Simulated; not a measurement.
# How long does CCSD(T) take for CH7BSi?

CH7BSi has 10 atoms, and is taken here with a charge of −1 and with spin multiplicity 2. A run at the CCSD(T)/def2-TZVPD level (180 basis functions) finished in 3.7 min, on 4 threads of an AMD EPYC 9B14, building on an earlier run.

Neighbour distances include: Si–C 1.90 Å, B–C 1.53 Å, Si–H 1.49 Å, C–H 1.09 Å. Single points, computed with an electronic-structure code. Settings: def2-TZVPD (180 functions); unrestricted; no search from other starts; started from an earlier run. Hardware for each run: 4 threads of an AMD EPYC 9B14.

| Method | Energy (hartree) | Correlation energy (hartree) | Wall time | Notes |
| --- | --- | --- | --- | --- |
| PBE-D4 | −356.40269 | – | 1.9 s |  |
| r²SCAN-D4 | −356.58662 | – | 3.0 s |  |
| PBE0-D4 | −356.44791 | – | 2.2 s |  |
| CCSD(T) | −356.02463 | −0.49292 | 3.7 min | 7 frozen orbitals |

No ratio to PBE-D4 is drawn for r²SCAN-D4, PBE0-D4 or CCSD(T), because of different settings or a start from an earlier run. The highest filled level lies above zero in at least one run, where the extra charge is then held only by the finite basis.

The CCSD(T) run was launched with `dft run in.yaml --threads 4 --pin off --events-out ev --progress --plain --max-ram 3916MiB`.

Each time is the wall time of a single run on a host shared with other jobs, which makes it rough. The times of the program are those of a development build of December 2026. The results hold for the settings shown, and need not be converged.
